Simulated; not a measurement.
The cost of calculations on CH3FSeSn

CH3FSeSn has 7 atoms, and is taken here as neutral and with spin multiplicity 1. A run at the r²SCAN-D4/def2-SVP level (101 basis functions) needed 1.5 s, on 2 threads of an Arm Neoverse V2. Every run below took under ten seconds.

Neighbour distances include: Sn–Se 2.50 Å, Sn–C 2.22 Å, C–Se 2.02 Å, F–H 0.94 Å. No bond of normal length joins CH2SeSn and HF, which come within 2.79 Å. Single points, run with an electronic-structure code. Each one ran with 2 threads of an Arm Neoverse V2.

Method     Basis                     Energy (hartree)  Wall time  Notes
r²SCAN-D4  def2-SVP (101 functions)  −2755.22450       1.5 s      no search from other starts; core potential
HF         STO-3G (58 functions)     −8474.00083       0.48 s

No cost ratio is given, since the runs differ in settings.

The r²SCAN-D4/def2-SVP run was launched with:
    dft run input.yaml --threads 2 --pin off --max-ram 4350MiB --events-out events.jsonl --progress --plain --runs-dir runs

Times are wall-clock times, each measured once on a host shared with other jobs, which makes it rough. The times of the program are those of a development build of December 2026. Unless noted, its times include a search for a lower state from other starts. The results hold for the settings shown, and need not be converged.
